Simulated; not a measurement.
# Timings for C4H12Ti: LDA, CCSD(T) and more

C4H12Ti (SMILES [CH3][Ti]([CH3])([CH3])[CH3]) has 17 atoms, and is taken here as neutral and with spin multiplicity 1. A run at the CCSD(T)/def2-TZVPP level (356 basis functions) finished in 39 s, on one NVIDIA H100 GPU and 2 threads of an AMD EPYC 7R13 (Zen 3). Every run below took under a minute.

Neighbour distances: Ti–C 2.06 Å, C–H 1.10 Å. Single points, run with an electronic-structure code. Each run used one NVIDIA H100 GPU and 2 threads of an AMD EPYC 7R13 (Zen 3).

| Method | Basis | Energy (hartree) | Correlation energy (hartree) | HOMO–LUMO gap (eV) | Wall time | Notes |
| --- | --- | --- | --- | --- | --- | --- |
| LDA | def2-TZVPP (356 functions) | −1005.55961 | – | 3.35 | 18 s |  |
| BLYP-D4 | def2-TZVPP (356 functions) | −1009.10493 | – | 3.52 | 15 s |  |
| B97M-V | def2-TZVPP (356 functions) | −1008.94265 | – | 4.25 | 21 s |  |
| r²SCAN-D4 | def2-TZVPP (356 functions) | −1009.02264 | – | 4.07 | 17 s | also forces |
| CAM-B3LYP-D4 | def2-TZVPP (356 functions) | −1009.07793 | – | 8.84 | 17 s |  |
| HSE06-D4 | def2-TZVPP (356 functions) | −1008.72200 | – | 5.41 | 18 s |  |
| PBE0-D4 | def2-TZVPP (356 functions) | −1008.74168 | – | 6.21 | 17 s |  |
| B2PLYP | def2-TZVPP (356 functions) | −1008.81306 | – | – | 14 s | 9 frozen orbitals |
| MP2 | def2-QZVPP (681 functions) | −1008.13821 | −1.24647 | – | 19 s | 9 frozen orbitals |
| CCSD(T) | def2-TZVPP (356 functions) | −1008.15114 | −1.28263 | – | 39 s | 9 frozen orbitals |

No ratio to LDA/def2-TZVPP is drawn for the higher levels, because of different settings or a GPU on a shared host. A busy host probably lengthened these runs.

The CCSD(T)/def2-TZVPP run was launched with `dft run in.yaml --threads 2 --pin off --events-out ev --progress --plain --max-ram 32768MiB --backend cuda --devices 0, --max-vram 18GiB`.

Each time is the wall time of a single run on a host shared with other jobs, which makes it rough. Other jobs may have used the GPU too. The program was a development build of December 2026, and later builds may differ in speed. Unless noted, its times include a search for a lower state from other starts. Results belong to these settings; their convergence is not shown here.
